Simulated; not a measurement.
# Timings for C5H10O2: r²SCAN, CCSD(T) and more

C5H10O2 (SMILES COCCC(C)=O) has 17 atoms, and is taken here as neutral and with spin multiplicity 1. A run at the CCSD(T)/def2-SVP level (148 basis functions) needed 30 s, on 2 threads of an AMD EPYC 9R45 (Zen 5). Every run below took under a minute.

Neighbour distances: C–O 1.21 to 1.41 Å, C–C 1.51 to 1.53 Å, C–H 1.10 to 1.11 Å. Single points, computed with an electronic-structure code. Each run used 2 threads of an AMD EPYC 9R45 (Zen 5).

| Method | Basis | Energy (hartree) | Correlation energy (hartree) | Wall time | Notes |
| --- | --- | --- | --- | --- | --- |
| MP2 | def2-TZVPP (357 functions) | −346.32683 | −1.31577 | 8.7 s | 7 frozen orbitals |
| CCSD(T) | def2-SVP (148 functions) | −345.77749 | −1.16318 | 30 s | 7 frozen orbitals |

No cost ratio is given, since the runs differ in settings.

Another geometry was used too. Neighbour distances: C–O 1.20 to 1.41 Å, C–C 1.50 to 1.53 Å, C–H 1.09 to 1.10 Å. Single point, computed with an electronic-structure code. Settings: def2-SVP (148 functions); no search from other starts. r²SCAN-D4 took 1.6 s on 2 threads of an AMD EPYC 9R45 (Zen 5). Result: energy −346.52442 hartree, HOMO–LUMO gap 4.59 eV.

The CCSD(T)/def2-SVP run was launched with `dft run input.yaml --threads 2 --pin off --max-ram 5220MiB --events-out events.jsonl --progress --plain --runs-dir runs`.

Each time is the wall time of a single run on a host shared with other jobs, which makes it rough. The times of the program are those of a development build of December 2026. Unless noted, its times include a search for a lower state from other starts. Results belong to these settings; their convergence is not shown here.
